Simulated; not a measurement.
# Timings for GeSiH5TeF: HF and r²SCAN

GeSiH5TeF (SMILES F[SiH2][TeH]=[GeH2]) has 9 atoms, and is taken here as neutral and with spin multiplicity 1. A run at the r²SCAN-D4/def2-SVP level (115 basis functions) needed 1.4 s, on 2 threads of an Intel Xeon 6975P-C (Granite Rapids). Every run below took under ten seconds.

Neighbour distances include: Ge–Te 2.67 Å, Si–Te 2.50 Å, Si–F 1.61 Å, Te–H 1.65 Å. Single points, run with an electronic-structure code. Hardware for each run: 2 threads of an Intel Xeon 6975P-C (Granite Rapids).

| Method | Basis | Energy (hartree) | HOMO–LUMO gap (eV) | Wall time | Notes |
| --- | --- | --- | --- | --- | --- |
| r²SCAN-D4 | def2-SVP (115 functions) | −2736.97842 | 3.29 | 1.4 s | no search from other starts; core potential |
| HF | STO-3G (64 functions) | −8985.39348 | – | 0.48 s |  |

No cost ratio is given, since the runs differ in settings.

The r²SCAN-D4/def2-SVP run was launched with `dft run input.yaml --threads 2 --pin off --max-ram 4350MiB --events-out events.jsonl --progress --plain --runs-dir runs`.

Times are wall-clock times, each measured once on a shared host, where other jobs can slow it. The program was a development build of December 2026, and later builds may differ in speed. Unless noted, its times include a search for a lower state from other starts. The results hold for the settings shown, and need not be converged.
